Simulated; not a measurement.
# C6H12N2Pd: results and run times by method

C6H12N2Pd has 21 atoms, and is taken here as neutral and with spin multiplicity 3, which need not be its ground state. A run at the PBE0-D4/def2-TZVP level (360 basis functions) needed 13 s, on 4 threads of an Intel Xeon 6975P-C (Granite Rapids), building on an earlier run. Every run below took under a minute.

Neighbour distances: Pd–C 1.96 to 2.18 Å, C–N 1.19 to 1.40 Å, C–H 1.11 Å. Single points, run with an electronic-structure code. Settings: unrestricted; no search from other starts. Hardware for each run: 4 threads of an Intel Xeon 6975P-C (Granite Rapids).

| Method | Basis | Energy (hartree) | Wall time | Notes |
| --- | --- | --- | --- | --- |
| LDA | def2-TZVP (360 functions) | −469.97364 | 2.6 s | core potential; started from an earlier run |
| PBE-D4 | def2-TZVP (360 functions) | −472.88242 | 4.7 s | core potential; started from an earlier run |
| r²SCAN-D4 | def2-TZVP (360 functions) | −473.13557 | 9.5 s | core potential; started from an earlier run |
| HF | STO-3G (79 functions) | −5228.11983 | 1.1 s |  |
| PBE0-D4 | def2-TZVP (360 functions) | −472.85284 | 13 s | core potential; started from an earlier run |
| r²SCANh-D4 | def2-TZVP (360 functions) | −473.08833 | 17 s | core potential; started from an earlier run |

No ratio to PBE-D4/def2-TZVP is drawn for r²SCAN-D4/def2-TZVP, PBE0-D4/def2-TZVP or r²SCANh-D4/def2-TZVP, because of a start from an earlier run.

The PBE0-D4/def2-TZVP run was launched with `dft run in.yaml --threads 4 --pin off --events-out ev --progress --plain --max-ram 8704MiB`.

Times are wall-clock times, each measured once on a host shared with other jobs, which makes it rough. The program was a development build of December 2026, and later builds may differ in speed. Results belong to these settings; their convergence is not shown here.
